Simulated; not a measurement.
# What PBE and r²SCAN cost for Li2AuCd

The system is a crystal of composition Li2AuCd. A relaxation of cell and atoms at the r²SCAN level (4 atoms, 12×12×12 k mesh) needed 69 s, on 1 thread of an Arm Neoverse V1.

Starting cell: 4 atoms, space group Fm-3m, edges of 4.454 Å, angles of 60°, 15.62 Å³ per atom. Relaxations of cell and atoms, run with an electronic-structure code. Settings: a 12×12×12 k mesh; no spin polarisation.

| Method | Basis | Relaxed volume (Å³/atom) | Gap (eV) | Wall time | Hardware |
| --- | --- | --- | --- | --- | --- |
| PBE | PAW, 420 eV | 16.41 | none | 23 s | 1 thread, Arm Neoverse V2 |
| r²SCAN | PAW, 500 eV | 15.83 | none | 69 s | 1 thread, Arm Neoverse V1 |

No cost ratio is given, since the runs differ in hardware and settings.

The r²SCAN run was launched with `dft run input.yaml --threads 1 --pin off --max-ram 2560MiB --backend cpu --events-out ev --progress --plain --runs-dir out`.

Each time is the wall time of a single run on a shared host, where other jobs can slow it. The program was a development build of December 2026, and later builds may differ in speed. Results belong to these settings; their convergence is not shown here.
